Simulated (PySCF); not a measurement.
# The cost of calculations on C9H14O

C9H14O (SMILES C=C(CC)C1CC(=O)C1C) has 24 atoms, and is taken here as neutral and with spin multiplicity 1. A run at the PBE0/6-31G* level (168 basis functions) needed 13 s in PySCF, on 1 thread of an Arm Neoverse V2.

Neighbour distances: C–O 1.20 Å, C–C 1.32 to 1.56 Å, C–H 1.08 to 1.09 Å. Single point, run with PySCF 2.14.0 (with in-house routines). Settings: 6-31G* (168 functions); density fitting. PBE0 took 13 s on 1 thread of an Arm Neoverse V2. Result: energy −426.05141 hartree, HOMO–LUMO gap 6.39 eV, dipole 2.99 D.

The geometry is the same as above. NMR calculation, run with PySCF 2.14.0 (with in-house routines). Settings: 6-31G* (168 functions); density fitting. KT2 took 43 s on 1 thread of an Arm Neoverse V2. Result: mean C shielding 126.3 ppm, mean H shielding 29.96 ppm, HOMO–LUMO gap 3.95 eV.

Times are wall-clock times, each measured once on a shared host, where other jobs can slow it. Results belong to these settings; their convergence is not shown here.
